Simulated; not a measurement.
# The cost of calculations on GaBH4

GaBH4 has 6 atoms, and is taken here as neutral and with spin multiplicity 3, which need not be its ground state. A geometry optimisation at the PBE0/def2-TZVP level (103 basis functions) took 28 s, on 1 thread of an Intel Xeon Platinum 8488C (Sapphire Rapids). Every run below took under a minute.

Neighbour distances at the start: Ga–B 2.03 Å, Ga–H 1.64 Å, B–H 1.17 Å. Geometry optimisation, run with an electronic-structure code. Settings: def2-TZVP (103 functions); unrestricted. PBE0 took 28 s on 1 thread of an Intel Xeon Platinum 8488C (Sapphire Rapids). Result: energy −1951.68492 hartree, dipole 0.94 D.

Another geometry was used too. Neighbour distances: Ga–B 2.10 Å, Ga–H 1.60 Å, B–H 1.17 Å. Single point, computed with an electronic-structure code. Settings: def2-SVP (66 functions); unrestricted; no search from other starts. r²SCAN-D4 took 1.3 s on 1 thread of an Intel Xeon 6975P-C (Granite Rapids). Result: energy −1951.64613 hartree.

The PBE0/def2-TZVP run was launched with `dft run in.yaml --threads 1 --pin off --events-out ev --progress --plain --max-ram 2176MiB`.

Times are wall-clock times, each measured once on a shared host, where other jobs can slow it. The program was a development build of December 2026, and later builds may differ in speed. Unless noted, its times include a search for a lower state from other starts. The results hold for the settings shown, and need not be converged.
